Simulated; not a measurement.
# The cost of calculations on Al48N47F

The system is a supercell of composition Al48N47F. A run at the HSE06 level (96 atoms, 1×1×1 shifted k mesh) finished in 32 s, on one NVIDIA H100 GPU and 4 threads of an AMD EPYC 7R13 (Zen 3). Every run below took under a minute.

Cell: 96 atoms, edges of 9.341, 10.787 and 9.967 Å, angles of 90°, 10.46 Å³ per atom. Single points with forces, populations and analysis of states, run with an electronic-structure code. Settings: a 1×1×1 shifted k mesh; no spin polarisation; symmetry off. Each run used one NVIDIA H100 GPU and 4 threads of an AMD EPYC 7R13 (Zen 3).

| Method | Basis | Gap (eV) | Largest force (eV/Å) | Wall time |
| --- | --- | --- | --- | --- |
| LDA | PAW, 420 eV | 2.49 | 0.147 | 5.3 s |
| PBE | PAW, 420 eV | 2.54 | 0.063 | 4.5 s |
| r²SCAN | PAW, 500 eV | 2.88 | 0.180 | 5.8 s |
| HSE06 | PAW, 420 eV | 3.43 | 0.168 | 32 s |

No ratio to PBE is drawn for r²SCAN or HSE06, because of different settings or a GPU on a shared host. From PBE to HSE06 the gap goes from 2.54 to 3.43 eV.

The HSE06 run was launched with `dft run in.yaml --threads 4 --pin off --max-ram 42750MiB --runs-dir r --events-out ev --progress --plain --backend cuda --devices 0, --max-vram 37GiB`.

Each time is the wall time of a single run on a shared host, where other jobs can slow it. Other jobs may have used the GPU too. The times of the program are those of a development build of December 2026. Gaps lie between the cell's highest filled and lowest empty level on the k mesh. Results belong to these settings; their convergence is not shown here.
